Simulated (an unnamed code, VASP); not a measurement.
# LuTlO3: results and run times by method

The system is a crystal of composition LuTlO3. A relaxation of cell and atoms at the r²SCAN+rVV10 level (10 atoms, 6×6×6 k mesh) took 1.9 min in the unnamed code, on 4 threads of an Arm Neoverse V1.

Starting cell: 10 atoms, space group R-3, edges of 5.934 Å, angles of 57.4°, 13.90 Å³ per atom. Relaxation of cell and atoms, run with the unnamed code. Further output: fields on a grid. Settings: plane waves to 500 eV with PAW; a 6×6×6 k mesh; no spin polarisation. r²SCAN+rVV10 took 1.9 min on 4 threads of an Arm Neoverse V1. Result: relaxed volume 13.85 Å³/atom, gap 1.66 eV.

The cell is the same as at the start above. Single point with forces and stress, computed with VASP 6.6.1. Settings: plane waves to 600 eV with PAW (Lu, O, Tl_d); a 6×6×6 k mesh; no spin polarisation; PBEsol. Result: gap 1.23 eV, pressure 0.5 GPa, largest force 0.045 eV/Å.

The r²SCAN+rVV10 run was launched with `dft run input.yaml --threads 4 --pin off --max-ram 4608MiB --backend cpu --events-out ev --progress --plain --runs-dir out`.

Each time is the wall time of a single run on a host shared with other jobs, which makes it rough. The times of the unnamed code are those of a development build of December 2026. Gaps are read on the k mesh, which can miss the band edges. Results belong to these settings; their convergence is not shown here.
